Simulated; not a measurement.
# What PBE and HSE06 cost for W23Se48

The system is a supercell of composition W23Se48 with a charge of −2 per cell. A run at the HSE06 level (71 atoms, 1×1×1 shifted k mesh) finished in 2.4 min, on one NVIDIA H100 GPU and 4 threads of an AMD EPYC 7R13 (Zen 3), building on an earlier run.

Cell: 71 atoms, edges of 11.258, 11.258 and 12.826 Å, angles of 90°, 90° and 120°, 19.83 Å³ per atom. Single points with forces, computed with an electronic-structure code. Settings: spin-polarised; total moment held. Hardware for each run: one NVIDIA H100 GPU and 4 threads of an AMD EPYC 7R13 (Zen 3).

| Method | Basis | k mesh | Gap (eV) | Largest force (eV/Å) | Net moment (μB) | Wall time | Notes |
| --- | --- | --- | --- | --- | --- | --- | --- |
| PBE | PAW (an earlier set), 420 eV | 2×2×2 shifted | 0.10 | 0.193 | 2.00 | 41 s | started from an earlier run; also populations, field gradients and analysis of states |
| r²SCAN | PAW (an earlier set), 500 eV | 2×2×2 shifted | 0.21 | 0.483 | 2.00 | 22 s |  |
| HSE06 | PAW (an earlier set), 420 eV | 1×1×1 shifted | – | 0.576 | – | 2.4 min | started from an earlier run; also populations, field gradients and analysis of states |

No ratio to PBE is drawn for r²SCAN or HSE06, since the runs differ in settings. At one k point in this cell, the results of HSE06 may be off.

Each time is the wall time of a single run on a host shared with other jobs, which makes it rough. Other jobs may have used the GPU too. The program was a development build of December 2026, and later builds may differ in speed. With spin, its times can include a search for a lower state. Gaps lie between the cell's highest filled and lowest empty level on the k mesh. The results hold for the settings shown, and need not be converged.
